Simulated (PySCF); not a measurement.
# The cost of calculations on CH7NOSi2

CH7NOSi2 (SMILES NC(=O)[SiH2][SiH3]) has 12 atoms, and is taken here as neutral and with spin multiplicity 1. A TDDFT calculation at the PBE0/def2-SVPD level (167 basis functions) needed 19 s in PySCF, on 1 thread of an Intel Xeon Platinum 8259CL (Cascade Lake). Every run below took under a minute.

Neighbour distances include: Si–Si 2.31 Å, Si–C 1.92 Å, C–O 1.22 Å, C–N 1.35 Å. TDDFT calculations with polarisability, run with PySCF 2.14.0 (with in-house routines). Settings: density fitting. Hardware for each run: 1 thread of an Intel Xeon Platinum 8259CL (Cascade Lake).
- BLYP (STO-3G, 40 functions; 6 singlets and 2 triplets; also fields on a grid): 12 s; lowest singlet excitation 4.81 eV, HOMO–LUMO gap 4.46 eV
- KT2 (def2-SVPD, 167 functions; 6 singlets): 27 s; lowest singlet excitation 4.55 eV, HOMO–LUMO gap 4.39 eV
- PBE0 (def2-SVPD, 167 functions; 6 singlets and 2 triplets): 19 s; lowest singlet excitation 4.74 eV, HOMO–LUMO gap 6.65 eV

No ratio to BLYP/STO-3G is drawn for PBE0/def2-SVPD, since the runs differ in settings.

Each time is the wall time of a single run on a shared host, where other jobs can slow it. Results belong to these settings; their convergence is not shown here.
